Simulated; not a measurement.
# How long does PBE0 take for Si9H15?

Si9H15 has 24 atoms, and is taken here with a charge of +1 and with spin multiplicity 3, which need not be its ground state. A run at the PBE0-D4/def2-TZVP level (423 basis functions) needed 2.1 min, on 4 threads of an Arm Neoverse V1.

Neighbour distances: Si–Si 2.34 to 2.37 Å, Si–H 1.49 to 1.50 Å. Single points, run with an electronic-structure code. Settings: def2-TZVP (423 functions); unrestricted; no search from other starts. Each run used 4 threads of an Arm Neoverse V1.

| Method | Energy (hartree) | Wall time | Notes |
| --- | --- | --- | --- |
| BLYP-D4 | −2614.23472 | 31 s | started from an earlier run |
| PBE-D4 | −2612.91053 | 30 s | started from an earlier run |
| PBE0-D4 | −2613.16057 | 2.1 min |  |

No ratio to PBE-D4 is drawn for PBE0-D4, since the runs differ in settings.

The PBE0-D4 run was launched with `dft run in.yaml --threads 4 --pin off --events-out ev --progress --plain --max-ram 6963MiB`.

Times are wall-clock times, each measured once on a host shared with other jobs, which makes it rough. The program was a development build of December 2026, and later builds may differ in speed. The results hold for the settings shown, and need not be converged.
